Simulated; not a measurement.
CH4BNSi at 6 levels of theory: results, times and hardware

CH4BNSi has 8 atoms, and is taken here as neutral and with spin multiplicity 1. A run at the CCSD(T)/def2-TZVPP level (191 basis functions) took 22 s, on 2 threads of an Intel Xeon 6975P-C (Granite Rapids). Every run below took under a minute.

Neighbour distances include: Si–N 1.55 Å, Si–C 1.68 Å, B–Si 2.38 Å, B–C 1.37 Å. No bond of normal length joins CH2BNSi and H2, which come within 2.94 Å. Single points, run with an electronic-structure code. Settings: def2-TZVPP (191 functions). Each one ran with 2 threads of an Intel Xeon 6975P-C (Granite Rapids).

Method     Energy (hartree)  Correlation energy (hartree)  HOMO–LUMO gap (eV)  Wall time  Notes
PBE-D4     −409.21257        –                             –                   1.2 s
r²SCAN-D4  −409.41817        –                             –                   2.2 s
B3LYP-D4   −409.55431        –                             –                   2.0 s
PBE0-D4    −409.24031        –                             5.66                1.6 s
ωB97M-V    −409.44267        –                             –                   4.4 s
CCSD(T)    −408.80534        −0.64735                      –                   22 s       8 frozen orbitals

With matching settings and hardware, r²SCAN-D4 took about 1.8 times as long as PBE-D4, ωB97M-V about 3.5 times and CCSD(T) about 17 times.

The CCSD(T) run was launched with:
    dft run in.yaml --threads 2 --pin off --events-out ev --progress --plain --max-ram 4352MiB

Times are wall-clock times, each measured once on a host shared with other jobs, which makes it rough. The times of the program are those of a development build of December 2026. Unless noted, its times include a search for a lower state from other starts. The results hold for the settings shown, and need not be converged.
